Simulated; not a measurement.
# What HF and r²SCAN cost for BSiH2OICl

BSiH2OICl (SMILES Cl[SiH2]O[B]I) has 7 atoms, and is taken here as neutral and with spin multiplicity 2. A run at the r²SCAN-D4/def2-SVP level (100 basis functions) needed 3.9 s, on 2 threads of an Arm Neoverse V1.

Neighbour distances include: B–I 2.14 Å, Si–Cl 2.00 Å, Si–O 1.63 Å, B–O 1.29 Å. Single points, run with an electronic-structure code. Settings: unrestricted. Each run used 2 threads of an Arm Neoverse V1.
- r²SCAN-D4 (def2-SVP, 100 functions; no search from other starts; core potential): 3.9 s; energy −1148.45667 hartree
- HF (STO-3G, 57 functions): 0.78 s; energy −7690.36051 hartree

No ratio is drawn from the two times, since the runs differ in settings.

The r²SCAN-D4/def2-SVP run was launched with `dft run input.yaml --threads 2 --pin off --max-ram 4350MiB --events-out events.jsonl --progress --plain --runs-dir runs`.

Each time is the wall time of a single run on a host shared with other jobs, which makes it rough. The times of the program are those of a development build of December 2026. Unless noted, its times include a search for a lower state from other starts. Results belong to these settings; their convergence is not shown here.
